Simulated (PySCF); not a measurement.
# What HCTH407 and PBE0 cost for C7H8S

C7H8S (SMILES CC=Cc1cccs1) has 16 atoms, and is taken here as neutral and with spin multiplicity 1. An NMR calculation at the PBE0/def2-SVPD level (231 basis functions) finished in 48 s in PySCF, on 1 thread of an Arm Neoverse V1. Every run below took under a minute.

Neighbour distances: C–S 1.72 to 1.74 Å, C–C 1.33 to 1.49 Å, C–H 1.07 to 1.09 Å. NMR calculations, run with PySCF 2.14.0 (with in-house routines). Settings: density fitting. Hardware for each run: 1 thread of an Arm Neoverse V1.
- HCTH407 (STO-3G, 52 functions; also field gradients and a triplet excitation): 11 s; mean C shielding 137.8 ppm, mean H shielding 28.66 ppm, HOMO–LUMO gap 3.95 eV
- PBE0 (def2-SVPD, 231 functions): 48 s; mean C shielding 82.8 ppm, mean H shielding 26.86 ppm, HOMO–LUMO gap 4.96 eV

No ratio is drawn from the two times, since the runs differ in settings.

Each time is the wall time of a single run on a shared host, where other jobs can slow it. The results hold for the settings shown, and need not be converged.
